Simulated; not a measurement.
LiScF4: results and run times by method

The system is a crystal of composition LiScF4. A relaxation of cell and atoms at the r²SCAN+rVV10 level (6 atoms, 6×6×6 k mesh) finished in 2.1 min, on 2 threads of an Arm Neoverse V2. Every run below took under five minutes.

Starting cell: 6 atoms, space group I-4, edges of 4.892 Å, angles of 110.1°, 110.1° and 108.2°, 15.01 Å³ per atom. Relaxation of cell and atoms, run with an electronic-structure code. Further output: fields on a grid. Settings: plane waves to 500 eV with PAW; a 6×6×6 k mesh; no spin polarisation. r²SCAN+rVV10 took 2.1 min on 2 threads of an Arm Neoverse V2. Result: relaxed volume 11.20 Å³/atom, gap 6.62 eV.

Starting cell: 6 atoms, space group I-4, edges of 4.561 Å, angles of 121.9°, 121.9° and 86.8°, 10.85 Å³ per atom. Relaxation of cell and atoms, computed with an electronic-structure code. Further output: fields on a grid. Settings: plane waves to 420 eV with PAW; a 6×6×6 k mesh; no spin polarisation. PBEsol took 2.1 min on 2 threads of an Arm Neoverse V2. Result: relaxed volume 15.01 Å³/atom, gap 7.05 eV.

The r²SCAN+rVV10 run was launched with:
    dft run input.yaml --threads 2 --pin off --max-ram 2211MiB --backend cpu --events-out ev --progress --plain --runs-dir out

Each time is the wall time of a single run on a shared host, where other jobs can slow it. The times of the program are those of a development build of December 2026. Gaps are read on the k mesh, which can miss the band edges. The results hold for the settings shown, and need not be converged.
